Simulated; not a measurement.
# CBFSn: results and run times by method

CBFSn has 4 atoms, and is taken here as neutral and with spin multiplicity 1. A run at the CCSD(T)/def2-TZVPP level (143 basis functions) took 29 s, on 1 thread of an Intel Xeon 6975P-C (Granite Rapids). Every run below took under a minute.

Neighbour distances: Sn–C 2.42 Å, B–Sn 2.09 Å, C–F 1.32 Å, B–C 1.37 Å. Single points, run with an electronic-structure code. Each run used 1 thread of an Intel Xeon 6975P-C (Granite Rapids).
- r²SCAN-D4 (def2-SVP, 68 functions; no search from other starts; core potential): 0.87 s; energy −376.85032 hartree, HOMO–LUMO gap 3.08 eV
- HF (STO-3G, 42 functions): 0.44 s; energy −6122.93552 hartree

No cost ratio is given, since the runs differ in settings.

Another geometry was used too. Neighbour distances: Sn–C 2.44 Å, B–Sn 2.12 Å, C–F 1.29 Å, B–C 1.38 Å. Single point, run with an electronic-structure code. Settings: def2-TZVPP (143 functions); core potential. CCSD(T) (7 frozen orbitals) took 29 s on 1 thread of an Intel Xeon 6975P-C (Granite Rapids). Result: energy −376.10647 hartree, correlation energy −0.83429 hartree.

The CCSD(T)/def2-TZVPP run was launched with `dft run input.yaml --threads 1 --pin off --max-ram 2610MiB --events-out events.jsonl --progress --plain --runs-dir runs`.

Each time is the wall time of a single run on a shared host, where other jobs can slow it. The times of the program are those of a development build of December 2026. Unless noted, its times include a search for a lower state from other starts. The results hold for the settings shown, and need not be converged.
